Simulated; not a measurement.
# BSi2PH8: results and run times by method

BSi2PH8 has 12 atoms, and is taken here as neutral and with spin multiplicity 1. A run at the r²SCAN-D4/def2-SVP level (108 basis functions) finished in 0.94 s, on 2 threads of an Intel Xeon 6975P-C (Granite Rapids). Every run below took under ten seconds.

Neighbour distances include: Si–P 2.37 Å, B–Si 2.02 Å, P–H 1.38 to 1.40 Å, Si–H 1.48 Å. Single points, run with an electronic-structure code. Each run used 2 threads of an Intel Xeon 6975P-C (Granite Rapids).
- r²SCAN-D4 (def2-SVP, 108 functions; no search from other starts): 0.94 s; energy −949.54870 hartree, HOMO–LUMO gap 4.82 eV
- HF (STO-3G, 40 functions): 0.12 s; energy −937.12328 hartree

No ratio is drawn from the two times, since the runs differ in settings.

The r²SCAN-D4/def2-SVP run was launched with `dft run input.yaml --threads 2 --pin off --max-ram 4350MiB --events-out events.jsonl --progress --plain --runs-dir runs`.

Each time is the wall time of a single run on a host shared with other jobs, which makes it rough. The program was a development build of December 2026, and later builds may differ in speed. Unless noted, its times include a search for a lower state from other starts. Results belong to these settings; their convergence is not shown here.
